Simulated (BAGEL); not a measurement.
What HF and B3LYP cost for C3H4FP

C3H4FP (SMILES CC(F)C#P) has 9 atoms, and is taken here as neutral and with spin multiplicity 1. A run at the B3LYP/6-31G* level (82 basis functions) took 8.4 s in BAGEL, on 1 thread of an Arm Neoverse V2. Every run below took under ten seconds.

Neighbour distances: C–P 1.55 Å, C–F 1.39 Å, C–C 1.45 to 1.53 Å, C–H 1.09 to 1.10 Å. Single points, computed with BAGEL 1.2.2. Settings: 6-31G* (82 functions); density fitting with qzvpp-jkfit. Each run used 1 thread of an Arm Neoverse V2.

Method  Energy (hartree)  HOMO–LUMO gap (eV)  Dipole (D)  Wall time
HF      −556.02864        12.11               1.97        1.6 s
B3LYP   −557.85618        5.80                1.76        8.4 s
PBE0    −557.47085        6.23                1.80        8.7 s

No ratio to HF is drawn for B3LYP or PBE0, because of a very short run.

The B3LYP run was launched with:
    BAGEL_NUM_THREADS=1 BAGEL calc.json > calc.out

Times are wall-clock times, each measured once on a shared host, where other jobs can slow it. The results hold for the settings shown, and need not be converged.
